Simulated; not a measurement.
# Timings for GaGeSiHO: r²SCAN, CCSD(T) and more

GaGeSiHO (SMILES [Ga][O][SiH][Ge]) has 5 atoms, and is taken here as neutral and with spin multiplicity 3, which need not be its ground state. A run at the CCSD(T)/def2-SVP level (101 basis functions) finished in 29 s, on 1 thread of an Intel Xeon 6975P-C (Granite Rapids). Every run below took under a minute.

Neighbour distances: Ge–Si 2.34 Å, Ga–O 1.87 Å, Si–O 1.64 Å, Si–H 1.51 Å. Single points, run with an electronic-structure code. Settings: unrestricted. Each run used 1 thread of an Intel Xeon 6975P-C (Granite Rapids).
- MP2 (def2-TZVPP, 183 functions; 24 frozen orbitals): 12 s; energy −4363.82035 hartree, correlation energy −0.73987 hartree
- CCSD(T) (def2-SVP, 101 functions; 24 frozen orbitals): 29 s; energy −4363.04261 hartree, correlation energy −0.67850 hartree

No ratio is drawn from the two times, since the runs differ in settings.

Another geometry was used too. Neighbour distances: Ge–Si 2.25 Å, Ga–O 1.78 Å, Si–O 1.65 Å, Si–H 1.49 Å. Single point, run with an electronic-structure code. Settings: def2-SVP (101 functions); unrestricted; no search from other starts. r²SCAN-D4 took 3.9 s on 1 thread of an Intel Xeon 6975P-C (Granite Rapids). Result: energy −4366.45426 hartree.

The CCSD(T)/def2-SVP run was launched with `dft run input.yaml --threads 1 --pin off --max-ram 2610MiB --events-out events.jsonl --progress --plain --runs-dir runs`.

Times are wall-clock times, each measured once on a shared host, where other jobs can slow it. The program was a development build of December 2026, and later builds may differ in speed. Unless noted, its times include a search for a lower state from other starts. The results hold for the settings shown, and need not be converged.
